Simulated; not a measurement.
# How long does CCSD(T) take for C5H15SbSi?

C5H15SbSi (SMILES C[CH2][Sb]([SiH3])[CH](C)C) has 22 atoms, and is taken here as neutral and with spin multiplicity 1. A run at the CCSD(T)/def2-TZVPP level (457 basis functions) finished in 38 s, on one NVIDIA H100 GPU and 4 threads of an AMD EPYC 7R13 (Zen 3). Every run below took under a minute.

Neighbour distances include: Si–Sb 2.57 Å, C–Sb 2.18 to 2.19 Å, C–C 1.52 Å, Si–H 1.49 Å. Single points, run with an electronic-structure code. Settings: core potential. Each one ran with one NVIDIA H100 GPU and 4 threads of an AMD EPYC 7R13 (Zen 3).

| Method | Basis | Energy (hartree) | Correlation energy (hartree) | HOMO–LUMO gap (eV) | Dipole (D) | Wall time | Notes |
| --- | --- | --- | --- | --- | --- | --- | --- |
| LDA | def2-TZVPP (457 functions) | −725.94006 | – | 4.39 | – | 9.5 s |  |
| revPBE-D4 | def2-TZVPP (457 functions) | −729.36902 | – | 4.53 | – | 8.0 s |  |
| B97M-V | def2-TZVPP (457 functions) | −729.32040 | – | 4.74 | – | 10 s |  |
| r²SCAN-D4 | def2-TZVPP (457 functions) | −729.33389 | – | 4.87 | 1.27 | 8.0 s | also forces |
| B97 | def2-TZVPP (457 functions) | −729.31340 | – | – | – | 8.5 s |  |
| HSE06-D4 | def2-TZVPP (457 functions) | −729.01834 | – | 5.42 | – | 11 s |  |
| PBE0-D4 | def2-TZVPP (457 functions) | −729.04117 | – | 6.17 | – | 6.5 s |  |
| PBE-QIDH | def2-TZVPP (457 functions) | −728.71649 | – | – | – | 8.5 s | 14 frozen orbitals |
| MP2 | def2-QZVPP (887 functions) | −728.04604 | −1.68750 | – | – | 16 s | 14 frozen orbitals |
| RPA@PBE | def2-TZVPP (457 functions) | −728.52757 | −2.27147 | – | – | 9.0 s | 14 frozen orbitals |
| CCSD(T) | def2-TZVPP (457 functions) | −727.84637 | −1.50797 | – | – | 38 s | 14 frozen orbitals |

No ratio to LDA/def2-TZVPP is drawn for the higher levels, because of different settings or a GPU on a shared host. A busy host probably lengthened the runs of LDA/def2-TZVPP and revPBE-D4/def2-TZVPP.

The CCSD(T)/def2-TZVPP run was launched with `dft run in.yaml --threads 4 --pin off --events-out ev --progress --plain --max-ram 66560MiB --backend cuda --devices 0, --max-vram 37GiB`.

Times are wall-clock times, each measured once on a shared host, where other jobs can slow it. Other jobs may have used the GPU too. The times of the program are those of a development build of December 2026. Unless noted, its times include a search for a lower state from other starts. Results belong to these settings; their convergence is not shown here.
